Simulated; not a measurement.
The cost of calculations on C3H6BCl2N

C3H6BCl2N has 13 atoms, and is taken here with a charge of −1 and with spin multiplicity 2. A run at the PBE0/def2-SVPD level (202 basis functions) needed 18 s, on 8 threads of an AMD EPYC.

Neighbour distances include: B–Cl 1.70 Å, C–N 1.05 Å, C–C 1.32 Å, B–N 1.46 Å. The geometry need not be a minimum. Single points, run with an electronic-structure code.

Method           Basis                       Energy (hartree)  Wall time  Hardware                    Notes
BLYP-D3(BJ)-ATM  cc-pVTZ-DK (302 functions)  −1120.80609       34 s       4 threads, Arm Neoverse V2  unrestricted; density fitting; scalar-relativistic; also forces
PBE0             def2-SVPD (202 functions)   −1116.91638       18 s       8 threads, AMD EPYC         restricted open-shell

No cost ratio is given, since the runs differ in hardware and settings.

The PBE0/def2-SVPD run was launched with:
    dft run in.yaml --threads 8 --pin off --events-out ev --progress --plain --max-ram 20889MiB

Times are wall-clock times, each measured once on a shared host, where other jobs can slow it. The program was a development build of December 2026, and later builds may differ in speed. Unless noted, its times include a search for a lower state from other starts. Results belong to these settings; their convergence is not shown here.
